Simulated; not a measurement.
# CH3CuFGa: results and run times by method

CH3CuFGa has 7 atoms, and is taken here as neutral and with spin multiplicity 1. A run at the r²SCAN-D4/def2-SVP level (106 basis functions) took 3.6 s, on 2 threads of an Arm Neoverse V1.

Neighbour distances include: Cu–Ga 3.01 Å, Ga–C 2.10 Å, Cu–C 1.93 Å, F–H 0.97 Å. No bond of normal length joins CH2CuGa and HF, which come within 1.85 Å. Single points, run with an electronic-structure code. Each run used 2 threads of an Arm Neoverse V1.

| Method | Basis | Energy (hartree) | Wall time | Notes |
| --- | --- | --- | --- | --- |
| r²SCAN-D4 | def2-SVP (106 functions) | −3704.40409 | 3.6 s | no search from other starts |
| HF | STO-3G (49 functions) | −3658.24057 | 4.5 s |  |

No ratio is drawn from the two times, since the runs differ in settings.

The r²SCAN-D4/def2-SVP run was launched with `dft run input.yaml --threads 2 --pin off --max-ram 4350MiB --events-out events.jsonl --progress --plain --runs-dir runs`.

Each time is the wall time of a single run on a host shared with other jobs, which makes it rough. The program was a development build of December 2026, and later builds may differ in speed. Unless noted, its times include a search for a lower state from other starts. The results hold for the settings shown, and need not be converged.
